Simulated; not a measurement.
# Timings for AlBH6O3: PBE and B3LYP

AlBH6O3 has 11 atoms, and is taken here as neutral and with spin multiplicity 1. A geometry optimisation at the B3LYP-D4/def2-SVP level (104 basis functions) finished in 47 s, on 2 threads of an Arm Neoverse V2. Every run below took under a minute.

Neighbour distances at the start include: Al–O 1.77 to 2.09 Å, B–O 1.38 to 1.40 Å, Al–H 1.58 to 1.60 Å, O–H 0.97 to 0.98 Å. Geometry optimisation, computed with an electronic-structure code. Settings: def2-SVP (104 functions). B3LYP-D4 took 47 s on 2 threads of an Arm Neoverse V2. Result: energy −496.50450 hartree, dipole 2.34 D.

Neighbour distances at the start include: Al–O 1.78 to 2.13 Å, B–O 1.35 to 1.42 Å, Al–H 1.59 to 1.62 Å, O–H 0.97 to 0.99 Å. Geometry optimisation, computed with an electronic-structure code. Settings: def2-SVP (104 functions). PBE-D4 took 52 s on 2 threads of an AMD EPYC 7R43 (Zen 3). Result: energy −496.03943 hartree, dipole 1.70 D.

The B3LYP-D4 run was launched with `dft run input.yaml --threads 2 --pin off --max-ram 3072MiB --backend cpu --events-out ev --progress --plain --runs-dir out`.

Each time is the wall time of a single run on a shared host, where other jobs can slow it. The program was a development build of December 2026, and later builds may differ in speed. Unless noted, its times include a search for a lower state from other starts. The results hold for the settings shown, and need not be converged.
